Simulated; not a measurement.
# The cost of calculations on NbN4H7

NbN4H7 has 12 atoms, and is taken here with a charge of +1 and with spin multiplicity 2. A run at the CCSD(T)/def2-TZVPP level (278 basis functions) finished in 82 s, on one NVIDIA H100 GPU and 2 threads of an AMD EPYC 7R13 (Zen 3). Every run below took under five minutes.

Neighbour distances: Nb–N 1.75 to 1.99 Å, N–H 1.01 Å. Single points, computed with an electronic-structure code. Settings: unrestricted; core potential. Each one ran with one NVIDIA H100 GPU and 2 threads of an AMD EPYC 7R13 (Zen 3).

| Method | Basis | Energy (hartree) | Correlation energy (hartree) | Wall time | Notes |
| --- | --- | --- | --- | --- | --- |
| PBE-D4 | def2-TZVPP (278 functions) | −279.91748 | – | 12 s |  |
| r²SCAN-D4 | def2-TZVPP (278 functions) | −280.05461 | – | 16 s |  |
| B3LYP-D4 | def2-TZVPP (278 functions) | −280.17162 | – | 9.5 s |  |
| PBE0-D4 | def2-TZVPP (278 functions) | −279.86322 | – | 8.0 s |  |
| ωB97M-V | def2-TZVPP (278 functions) | −279.92803 | – | 23 s |  |
| B2PLYP | def2-TZVPP (278 functions) | −279.87503 | – | 11 s | 4 frozen orbitals |
| MP2 | def2-QZVPP (519 functions) | −279.54920 | −1.37378 | 72 s | 4 frozen orbitals |
| CCSD(T) | def2-TZVPP (278 functions) | −279.51130 | −1.35137 | 82 s | 4 frozen orbitals |

No ratio to PBE-D4/def2-TZVPP is drawn for the higher levels, because of different settings or searches for a lower state. The T1 diagnostic reaches 0.047, so coupled cluster is less dependable here than usual.

The CCSD(T)/def2-TZVPP run was launched with `dft run in.yaml --threads 2 --pin off --events-out ev --progress --plain --max-ram 22528MiB --backend cuda --devices 0, --max-vram 18GiB`.

Each time is the wall time of a single run on a host shared with other jobs, which makes it rough. Other jobs may have used the GPU too. The program was a development build of December 2026, and later builds may differ in speed. Unless noted, its times include a search for a lower state from other starts. The results hold for the settings shown, and need not be converged.
